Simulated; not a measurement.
# GePH5ClF: results and run times by method

GePH5ClF has 9 atoms, and is taken here as neutral and with spin multiplicity 1. A geometry optimisation at the PBE0-D4/def2-SVP level (107 basis functions) took 31 s, on 2 threads of an Arm Neoverse V1. Every run below took under a minute.

Neighbour distances at the start include: Ge–Cl 2.18 Å, Ge–P 2.29 Å, Ge–H 1.53 Å, P–H 1.43 Å. No bond of normal length joins GePH4Cl and HF, which come within 2.62 Å. Geometry optimisation, computed with an electronic-structure code. Settings: def2-SVP (107 functions). PBE0-D4 took 31 s on 2 threads of an Arm Neoverse V1. Result: energy −2980.21940 hartree, dipole 1.74 D.

Neighbour distances at the start include: Ge–Cl 2.20 Å, Ge–P 2.29 Å, Ge–H 1.54 to 1.55 Å, P–H 1.44 Å. No bond of normal length joins GePH4Cl and HF, which come within 2.62 Å. Geometry optimisation, computed with an electronic-structure code. Settings: def2-SVP (107 functions). PBE-D4 took 27 s on 2 threads of an Arm Neoverse V1. Result: energy −2980.08893 hartree, dipole 1.71 D.

The PBE0-D4 run was launched with `dft run input.yaml --threads 2 --pin off --max-ram 3072MiB --backend cpu --events-out ev --progress --plain --runs-dir out`.

Times are wall-clock times, each measured once on a host shared with other jobs, which makes it rough. The times of the program are those of a development build of December 2026. Unless noted, its times include a search for a lower state from other starts. Results belong to these settings; their convergence is not shown here.
